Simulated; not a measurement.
# How long does PBE0 take for C30H34?

C30H34 has 64 atoms, and is taken here as neutral and with spin multiplicity 3, which need not be its ground state. A run at the PBE0-D4/def2-SVP level (590 basis functions) finished in 22 s, on one NVIDIA H100 GPU and 2 threads of an AMD EPYC 7R13 (Zen 3). Every run below took under a minute.

Neighbour distances: C–C 1.53 to 1.59 Å, C–H 1.11 Å. Single points, computed with an electronic-structure code. Settings: def2-SVP (590 functions); unrestricted; no search from other starts; density fitting. Hardware for each run: one NVIDIA H100 GPU and 2 threads of an AMD EPYC 7R13 (Zen 3).
- PBE-D4 (started from an earlier run): 25 s; energy −1161.32075 hartree
- PBE0-D4: 22 s; energy −1161.48299 hartree

No ratio is drawn from the two times, since the runs differ in settings.

The PBE0-D4 run was launched with `dft run in.yaml --threads 2 --pin off --events-out ev --progress --plain --max-ram 32768MiB --backend cuda --devices 0, --max-vram 18GiB`.

Times are wall-clock times, each measured once on a shared host, where other jobs can slow it. Other jobs may have used the GPU too. The times of the program are those of a development build of December 2026. Results belong to these settings; their convergence is not shown here.
